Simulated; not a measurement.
# How long does r²SCAN take for Mg3Hf?

The system is a crystal of composition Mg3Hf. A relaxation of cell and atoms at the r²SCAN level (8 atoms, 8×8×8 k mesh) finished in 1.8 min, on 1 thread of an Intel Xeon Platinum 8488C (Sapphire Rapids). Every run below took under five minutes.

Starting cell: 8 atoms, space group Pm-3n, edges of 5.621 Å, angles of 90°, 22.20 Å³ per atom. Relaxations of cell and atoms, computed with an electronic-structure code. Settings: an 8×8×8 k mesh; no spin polarisation.

| Method | Basis | Relaxed volume (Å³/atom) | Gap (eV) | Wall time | Hardware |
| --- | --- | --- | --- | --- | --- |
| PBE | PAW, 420 eV | 22.69 | none | 87 s | 1 thread, Arm Neoverse V2 |
| r²SCAN | PAW, 500 eV | 22.36 | none | 1.8 min | 1 thread, Intel Xeon Platinum 8488C (Sapphire Rapids) |

No ratio is drawn from the two times, since the runs differ in hardware and settings.

The r²SCAN run was launched with `dft run input.yaml --threads 1 --pin off --max-ram 3072MiB --backend cpu --events-out ev --progress --plain --runs-dir out`.

Times are wall-clock times, each measured once on a host shared with other jobs, which makes it rough. The program was a development build of December 2026, and later builds may differ in speed. The results hold for the settings shown, and need not be converged.
